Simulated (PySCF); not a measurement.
# C9H17N: results and run times by method

C9H17N (SMILES CCCC(C)(C#N)C(C)C) has 27 atoms, and is taken here as neutral and with spin multiplicity 1. A run at the B3LYP/def2-SVP level (225 basis functions) finished in 27 s in PySCF, on 1 thread of an Arm Neoverse V1. Every run below took under five minutes.

Neighbour distances: C–N 1.14 Å, C–C 1.45 to 1.56 Å, C–H 1.09 to 1.10 Å. Single point, run with PySCF 2.14.0 (with in-house routines). Settings: def2-SVP (225 functions); density fitting. B3LYP took 27 s on 1 thread of an Arm Neoverse V1. Result: energy −407.63757 hartree, HOMO–LUMO gap 9.57 eV, dipole 3.56 D.

The geometry is the same as above. NMR calculation, computed with PySCF 2.14.0 (with in-house routines). Settings: 6-31G* (174 functions); density fitting. KT2 took 61 s on 1 thread of an Arm Neoverse V1. Result: mean C shielding 157.1 ppm, mean H shielding 30.95 ppm, HOMO–LUMO gap 7.62 eV.

Times are wall-clock times, each measured once on a shared host, where other jobs can slow it. Results belong to these settings; their convergence is not shown here.
